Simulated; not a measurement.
B3N3H5OCl at 3 levels of theory: results, times and hardware

B3N3H5OCl (SMILES ON1BNBNB1Cl) has 13 atoms, and is taken here as neutral and with spin multiplicity 1. A run at the CCSD(T)/def2-SVP level (141 basis functions) finished in 19 s, on 2 threads of an Intel Xeon 6975P-C (Granite Rapids). Every run below took under a minute.

Neighbour distances include: B–Cl 1.78 Å, N–O 1.38 Å, B–N 1.42 to 1.43 Å, O–H 0.97 Å. Single points, computed with an electronic-structure code. Each run used 2 threads of an Intel Xeon 6975P-C (Granite Rapids).

Method   Basis                       Energy (hartree)  Correlation energy (hartree)  Wall time  Notes
MP2      def2-TZVPP (329 functions)  −776.37181        −1.32103                      9.9 s      12 frozen orbitals
CCSD(T)  def2-SVP (141 functions)    −775.66967        −1.13508                      19 s       12 frozen orbitals

No cost ratio is given, since the runs differ in settings.

Another geometry was used too. Neighbour distances include: B–Cl 1.76 Å, N–O 1.41 Å, B–N 1.41 to 1.42 Å, O–H 0.97 Å. Single point, computed with an electronic-structure code. Settings: def2-SVP (141 functions); no search from other starts. r²SCAN-D4 took 1.8 s on 2 threads of an Intel Xeon 6975P-C (Granite Rapids). Result: energy −776.89245 hartree, HOMO–LUMO gap 5.39 eV.

The CCSD(T)/def2-SVP run was launched with:
    dft run input.yaml --threads 2 --pin off --max-ram 5220MiB --events-out events.jsonl --progress --plain --runs-dir runs

Times are wall-clock times, each measured once on a host shared with other jobs, which makes it rough. The times of the program are those of a development build of December 2026. Unless noted, its times include a search for a lower state from other starts. The results hold for the settings shown, and need not be converged.
